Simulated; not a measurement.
# GaSiNH8O3 at 2 levels of theory: results, times and hardware

GaSiNH8O3 has 14 atoms, and is taken here as neutral and with spin multiplicity 1. A run at the r²SCAN-D4/def2-SVP level (146 basis functions) finished in 3.6 s, on 2 threads of an Intel Xeon Platinum 8259CL (Cascade Lake). Every run below took under ten seconds.

Neighbour distances include: Ga–Si 2.38 Å, Ga–O 1.76 Å, Si–O 1.63 to 1.64 Å, N–O 1.44 Å. No bond of normal length joins GaSiNH6O3, H and H, which come within 0.81 Å. Single points, run with an electronic-structure code. Hardware for each run: 2 threads of an Intel Xeon Platinum 8259CL (Cascade Lake).

| Method | Basis | Energy (hartree) | HOMO–LUMO gap (eV) | Wall time | Notes |
| --- | --- | --- | --- | --- | --- |
| r²SCAN-D4 | def2-SVP (146 functions) | −2498.83259 | 3.18 | 3.6 s | no search from other starts |
| HF | STO-3G (55 functions) | −2466.29966 | – | 0.83 s |  |

No ratio is drawn from the two times, since the runs differ in settings.

The r²SCAN-D4/def2-SVP run was launched with `dft run input.yaml --threads 2 --pin off --max-ram 6090MiB --events-out events.jsonl --progress --plain --runs-dir runs`.

Each time is the wall time of a single run on a shared host, where other jobs can slow it. The times of the program are those of a development build of December 2026. Unless noted, its times include a search for a lower state from other starts. The results hold for the settings shown, and need not be converged.
